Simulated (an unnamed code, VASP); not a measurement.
# What r²SCAN cost for Ca2H3Br

The system is a crystal of composition Ca2H3Br. A relaxation of cell and atoms at the r²SCAN+rVV10 level (6 atoms, 6×6×4 k mesh) finished in 19 min in VASP, with 1 MPI rank on an Intel Xeon.

Starting cell: 6 atoms, space group P-6m2, edges of 4.067, 4.067 and 6.386 Å, angles of 90°, 90° and 120°, 15.25 Å³ per atom. Relaxation of cell and atoms, run with VASP 6.6.1. Settings: plane waves to 550 eV with PAW (Br, Ca_sv, H); a 6×6×4 k mesh; no spin polarisation. r²SCAN+rVV10 took 19 min with 1 MPI rank on an Intel Xeon. Result: relaxed volume 15.74 Å³/atom, gap 0.03 eV.

The time of r²SCAN+rVV10 includes a first relaxation with PBE, which took 3.0 min.

Starting cell: 6 atoms, space group P-6m2, edges of 3.674, 3.674 and 7.736 Å, angles of 90°, 90° and 120°, 15.07 Å³ per atom. Relaxation of cell and atoms, computed with the unnamed code. Further output: fields on a grid. Settings: plane waves to 420 eV with PAW; a 6×6×4 k mesh; no spin polarisation; PBEsol. Result: relaxed volume 15.25 Å³/atom, no gap.

Each step of the r²SCAN+rVV10 run was launched with `mpirun -np 1 vasp_std > vasp.out`.

Each time is the wall time of a single run on a shared host, where other jobs can slow it. The unnamed code was a development build of December 2026. Gaps are read on the k mesh, which can miss the band edges. Results belong to these settings; their convergence is not shown here.
